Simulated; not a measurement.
How long does CCSD(T) take for C7H5O?

C7H5O (SMILES C#Cc1ccc[o+]c1) has 13 atoms, and is taken here with a charge of +1 and with spin multiplicity 1. A run at the CCSD(T)/def2-SVP level (137 basis functions) needed 28 s, on 4 threads of an Arm Neoverse V1.

Neighbour distances: C–O 1.33 Å, C–C 1.22 to 1.43 Å, C–H 1.09 to 1.10 Å. Single points, computed with an electronic-structure code. Hardware for each run: 4 threads of an Arm Neoverse V1.

Method   Basis                       Energy (hartree)  Correlation energy (hartree)  Wall time  Notes
MP2      def2-TZVPP (318 functions)  −343.92226        −1.28532                      11 s       8 frozen orbitals
CCSD(T)  def2-SVP (137 functions)    −343.39913        −1.14799                      28 s       8 frozen orbitals

No cost ratio is given, since the runs differ in settings.

Another geometry was used too. Neighbour distances: C–O 1.30 to 1.31 Å, C–C 1.20 to 1.41 Å, C–H 1.05 to 1.08 Å. Single point, run with an electronic-structure code. Settings: def2-SVP (137 functions); no search from other starts. r²SCAN-D4 took 1.9 s on 4 threads of an Arm Neoverse V1. Result: energy −344.16032 hartree.

The CCSD(T)/def2-SVP run was launched with:
    dft run input.yaml --threads 4 --pin off --max-ram 7830MiB --events-out events.jsonl --progress --plain --runs-dir runs

Times are wall-clock times, each measured once on a host shared with other jobs, which makes it rough. The times of the program are those of a development build of December 2026. Unless noted, its times include a search for a lower state from other starts. Results belong to these settings; their convergence is not shown here.
